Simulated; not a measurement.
# Si3H8: results and run times by method

Si3H8 has 11 atoms, and is taken here with a charge of +1 and with spin multiplicity 2. A run at the CCSD(T)/def2-TZVPP level (238 basis functions) needed 3.0 min, on 4 threads of an Intel Xeon 6975P-C (Granite Rapids).

Neighbour distances: Si–Si 2.34 Å, Si–H 1.49 Å. Single points, run with an electronic-structure code. Settings: unrestricted. Each run used 4 threads of an Intel Xeon 6975P-C (Granite Rapids).

| Method | Basis | Energy (hartree) | Correlation energy (hartree) | Wall time | Notes |
| --- | --- | --- | --- | --- | --- |
| PBE-D4 | def2-TZVPP (238 functions) | −872.47951 | – | 4.7 s |  |
| r²SCAN-D4 | def2-TZVPP (238 functions) | −872.85409 | – | 6.5 s |  |
| B3LYP-D4 | def2-TZVPP (238 functions) | −873.02155 | – | 3.6 s |  |
| PBE0-D4 | def2-TZVPP (238 functions) | −872.56781 | – | 3.4 s |  |
| ωB97M-V | def2-TZVPP (238 functions) | −872.83367 | – | 9.0 s |  |
| B2PLYP | def2-TZVPP (238 functions) | −872.55747 | – | 4.9 s | 15 frozen orbitals |
| MP2 | def2-QZVPP (450 functions) | −871.54487 | −0.38448 | 19 s | 15 frozen orbitals |
| CCSD(T) | def2-TZVPP (238 functions) | −871.57909 | −0.44645 | 3.0 min | 15 frozen orbitals |

No ratio to PBE-D4/def2-TZVPP is drawn for the higher levels, because of different settings or searches for a lower state.

The CCSD(T)/def2-TZVPP run was launched with `dft run in.yaml --threads 4 --pin off --events-out ev --progress --plain --max-ram 10444MiB`.

Times are wall-clock times, each measured once on a shared host, where other jobs can slow it. The program was a development build of December 2026, and later builds may differ in speed. Unless noted, its times include a search for a lower state from other starts. The results hold for the settings shown, and need not be converged.
